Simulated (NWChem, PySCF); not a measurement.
# What CCSD(T) cost for CH4OSSi

CH4OSSi (SMILES O=C[SiH2]S) has 8 atoms, and is taken here as neutral and with spin multiplicity 1. A run at the CCSD(T)/pcseg-1 level (84 basis functions) finished in 1.7 min in NWChem, on 1 thread of an Intel Xeon Platinum 8559C (Emerald Rapids).

Neighbour distances include: Si–S 2.14 Å, Si–C 1.92 Å, C–O 1.20 Å, S–H 1.33 Å. Single points, run with NWChem 7.3.0.
- HF (def2-SVP, 84 functions; also forces): 13 s on 1 thread of an Intel Xeon Platinum 8559C (Emerald Rapids); energy −801.21522 hartree, HOMO–LUMO gap 12.54 eV, dipole 2.26 D
- B3LYP (6-31G*; Cartesian functions; also forces): 47 s on 1 thread of an Intel Xeon Platinum 8488C (Sapphire Rapids); energy −803.41040 hartree
- PBE0 (def2-SVP, 84 functions; also forces): 31 s on 1 thread of an Intel Xeon Platinum 8559C (Emerald Rapids); energy −802.71867 hartree, HOMO–LUMO gap 5.21 eV, dipole 1.67 D
- CCSD(T) (pcseg-1, 84 functions; 12 frozen orbitals): 1.7 min on 1 thread of an Intel Xeon Platinum 8559C (Emerald Rapids); energy −802.02440 hartree, correlation energy −0.58569 hartree

No ratio to HF/def2-SVP is drawn for B3LYP/6-31G*, PBE0/def2-SVP or CCSD(T)/pcseg-1, since the runs differ in hardware or settings.

Another geometry was used too. Neighbour distances include: Si–S 2.13 Å, Si–C 1.92 Å, C–O 1.20 Å, S–H 1.33 Å. NMR calculations, run with PySCF 2.14.0 (with in-house routines). Settings: pcSseg-1 (102 functions); density fitting. Each run used 1 thread of an Arm Neoverse V2.
- PBE (also field gradients and a triplet excitation): mean C shielding −54.5 ppm, mean H shielding 25.61 ppm, HOMO–LUMO gap 3.07 eV
- PBE0: mean C shielding −51.6 ppm, mean H shielding 25.77 ppm, HOMO–LUMO gap 5.63 eV

The CCSD(T)/pcseg-1 run was launched with `nwchem ch4ossi.nw > ch4ossi.out`.

Each time is the wall time of a single run on a host shared with other jobs, which makes it rough. Results belong to these settings; their convergence is not shown here.
